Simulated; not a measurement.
# What PBE and PBE0 cost for HfSi5

HfSi5 has 6 atoms, and is taken here as neutral and with spin multiplicity 5, which need not be its ground state. A run at the PBE0-D4/def2-TZVP level (225 basis functions) took 24 s, on 4 threads of an Arm Neoverse V2, building on an earlier run. Every run below took under a minute.

Neighbour distances: Hf–Si 2.58 to 3.12 Å, Si–Si 2.33 to 2.64 Å. Single points, computed with an electronic-structure code. Settings: def2-TZVP (225 functions); unrestricted; no search from other starts; core potential; started from an earlier run. Each run used 4 threads of an Arm Neoverse V2.

| Method | Energy (hartree) | Wall time |
| --- | --- | --- |
| PBE-D4 | −1494.73151 | 7.0 s |
| revPBE-D4 | −1495.20783 | 7.5 s |
| r²SCAN-D4 | −1495.29976 | 21 s |
| PBE0-D4 | −1494.80153 | 24 s |

No ratio to PBE-D4 is drawn for r²SCAN-D4 or PBE0-D4, because of a start from an earlier run.

The PBE0-D4 run was launched with `dft run in.yaml --threads 4 --pin off --events-out ev --progress --plain --max-ram 4787MiB`.

Times are wall-clock times, each measured once on a host shared with other jobs, which makes it rough. The program was a development build of December 2026, and later builds may differ in speed. The results hold for the settings shown, and need not be converged.
